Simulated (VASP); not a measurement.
# The cost of calculations on Fe

The system is a crystal of composition Fe. A relaxation of cell and atoms at the r²SCAN level (2 atoms, 8×8×8 k mesh) needed 11 min in VASP, with 1 MPI rank on an Intel Xeon Platinum 8259CL (Cascade Lake).

Starting cell: 2 atoms, space group I4_1/amd, edges of 3.375 Å, angles of 97.4°, 97.4° and 137.8°, 12.05 Å³ per atom. Relaxations of cell and atoms, run with VASP 6.6.1. Further output: populations. Settings: plane waves to 600 eV with PAW (Fe); an 8×8×8 k mesh; spin-polarised.
- PBE: 95 s with 1 MPI rank on an Intel Xeon 6975P-C (Granite Rapids); relaxed volume 12.82 Å³/atom, no gap, net moment 5.05 μB
- r²SCAN: 11 min with 1 MPI rank on an Intel Xeon Platinum 8259CL (Cascade Lake); relaxed volume 13.06 Å³/atom, no gap, net moment 5.63 μB

No ratio is drawn from the two times, since the runs differ in hardware and settings. The cell relaxes to 13.06 Å³ per atom with r²SCAN, against 12.82 with PBE. The time of r²SCAN includes a first step with PBE, which took 56 s. A busy host probably lengthened the run of PBE.

Each step of the r²SCAN run was launched with `mpirun -np 1 vasp_std > vasp.out`.

Each time is the wall time of a single run on a shared host, where other jobs can slow it. Results belong to these settings; their convergence is not shown here.
